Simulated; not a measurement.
# How long does CCSD(T) take for CH6OSeSi?

CH6OSeSi (SMILES CO[SiH2][SeH]) has 10 atoms, and is taken here as neutral and with spin multiplicity 1. A run at the CCSD(T)/def2-TZVPP level (236 basis functions) finished in 2.3 min, on 4 threads of an Arm Neoverse V1. Every run below took under five minutes.

Neighbour distances include: Si–Se 2.26 Å, Si–O 1.64 Å, C–O 1.41 Å, Se–H 1.47 Å. Single points, computed with an electronic-structure code. Each run used 4 threads of an Arm Neoverse V1.

| Method | Basis | Energy (hartree) | Correlation energy (hartree) | HOMO–LUMO gap (eV) | Dipole (D) | Wall time | Notes |
| --- | --- | --- | --- | --- | --- | --- | --- |
| BLYP-D4 | def2-TZVPP (236 functions) | −2808.10519 | – | 5.13 | – | 1.9 s |  |
| revPBE-D4 | def2-TZVPP (236 functions) | −2807.81883 | – | 5.28 | – | 1.9 s |  |
| B97M-V | def2-TZVPP (236 functions) | −2807.56304 | – | 5.77 | – | 8.0 s |  |
| r²SCAN-D4 | def2-TZVPP (236 functions) | −2807.99932 | – | 5.86 | 1.86 | 4.6 s | also forces |
| HSE06-D4 | def2-TZVPP (236 functions) | −2807.55576 | – | 6.52 | – | 3.3 s |  |
| PBE0-D4 | def2-TZVPP (236 functions) | −2807.56585 | – | 7.29 | – | 3.0 s |  |
| r²SCANh-D4 | def2-TZVPP (236 functions) | −2807.98907 | – | 6.60 | – | 5.0 s |  |
| PBE-QIDH | def2-TZVPP (236 functions) | −2807.14481 | – | – | – | 5.0 s | 16 frozen orbitals |
| MP2 | def2-QZVPP (453 functions) | −2806.33924 | −1.15439 | – | – | 20 s | 16 frozen orbitals |
| RPA@PBE | def2-TZVPP (236 functions) | −2806.38505 | −1.32131 | – | – | 4.6 s | 16 frozen orbitals |
| CCSD(T) | def2-TZVPP (236 functions) | −2806.00134 | −0.87901 | – | – | 2.3 min | 16 frozen orbitals |

With matching settings and hardware, PBE-QIDH/def2-TZVPP took about 2.6 times as long as BLYP-D4/def2-TZVPP, RPA@PBE/def2-TZVPP about 2.4 times and CCSD(T)/def2-TZVPP about 74 times. No ratio to BLYP-D4/def2-TZVPP is drawn for r²SCAN-D4/def2-TZVPP or MP2/def2-QZVPP, since the runs differ in settings.

The CCSD(T)/def2-TZVPP run was launched with `dft run in.yaml --threads 4 --pin off --events-out ev --progress --plain --max-ram 10444MiB`.

Times are wall-clock times, each measured once on a host shared with other jobs, which makes it rough. The times of the program are those of a development build of December 2026. Unless noted, its times include a search for a lower state from other starts. Results belong to these settings; their convergence is not shown here.
